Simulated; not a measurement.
# TaHCl2F4 at 2 levels of theory: results, times and hardware

TaHCl2F4 has 8 atoms, and is taken here as neutral and with spin multiplicity 1. A geometry optimisation at the B3LYP/def2-SVP level (129 basis functions) finished in 31 s, on 4 threads of an Arm Neoverse V1.

Neighbour distances at the start: Ta–Cl 2.29 Å, Ta–F 1.86 to 1.92 Å, Cl–H 1.33 Å. No bond of normal length joins TaClF4 and HCl, which come within 2.12 Å. Geometry optimisation, computed with an electronic-structure code. Settings: def2-SVP (129 functions); core potential. B3LYP took 31 s on 4 threads of an Arm Neoverse V1. Result: energy −1377.18068 hartree, dipole 1.12 D.

Neighbour distances at the start: Ta–Cl 2.29 Å, Ta–F 1.86 to 1.91 Å, Cl–H 1.34 Å. No bond of normal length joins TaClF4 and HCl, which come within 2.12 Å. Geometry optimisation, computed with an electronic-structure code. Settings: def2-SVP (129 functions); core potential. PBE-D4 took 28 s on 4 threads of an Arm Neoverse V1. Result: energy −1376.43812 hartree, dipole 2.34 D.

The B3LYP run was launched with `dft run input.yaml --threads 4 --pin off --max-ram 5120MiB --backend cpu --events-out ev --progress --plain --runs-dir out`.

Each time is the wall time of a single run on a host shared with other jobs, which makes it rough. The times of the program are those of a development build of December 2026. Unless noted, its times include a search for a lower state from other starts. The results hold for the settings shown, and need not be converged.
